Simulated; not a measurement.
# What PBEsol and HSE06 cost for Al7SiCN7

The system is a periodic cell of composition Al7SiCN7. A run at the HSE06 level (96 atoms, 1×1×1 shifted k mesh) finished in 61 s, on one NVIDIA H100 GPU and 2 threads of an AMD EPYC 7R13 (Zen 3). Every run below took under five minutes.

Cell: 96 atoms, space group P1, edges of 9.349, 10.777 and 9.984 Å, angles of 90°, 10.48 Å³ per atom. Single point with forces, populations, fields on a grid and analysis of states, computed with an electronic-structure code. Settings: plane waves to 420 eV with PAW; a 1×1×1 shifted k mesh; no spin polarisation; symmetry off. HSE06 took 61 s on one NVIDIA H100 GPU and 2 threads of an AMD EPYC 7R13 (Zen 3). Result: gap 5.29 eV, largest force 0.097 eV/Å.

Starting cell: 96 atoms, space group P1, edges of 9.328, 10.771 and 9.982 Å, angles of 90°, 10.45 Å³ per atom. Relaxation of the atoms and part of the cell, run with an electronic-structure code. Further output: populations. Settings: plane waves to 420 eV with PAW; a 1×1×1 shifted k mesh; no spin polarisation; symmetry off. PBEsol took 33 s on one NVIDIA H100 GPU and 2 threads of an AMD EPYC 7R13 (Zen 3). Result: relaxed volume 10.48 Å³/atom, gap 3.98 eV.

The HSE06 run was launched with `dft run in.yaml --threads 2 --pin off --max-ram 30400MiB --runs-dir r --events-out ev --progress --plain --backend cuda --devices 0, --max-vram 18GiB`.

Times are wall-clock times, each measured once on a shared host, where other jobs can slow it. Other jobs may have used the GPU too. The times of the program are those of a development build of December 2026. Gaps are read on the k mesh, which can miss the band edges. Results belong to these settings; their convergence is not shown here.
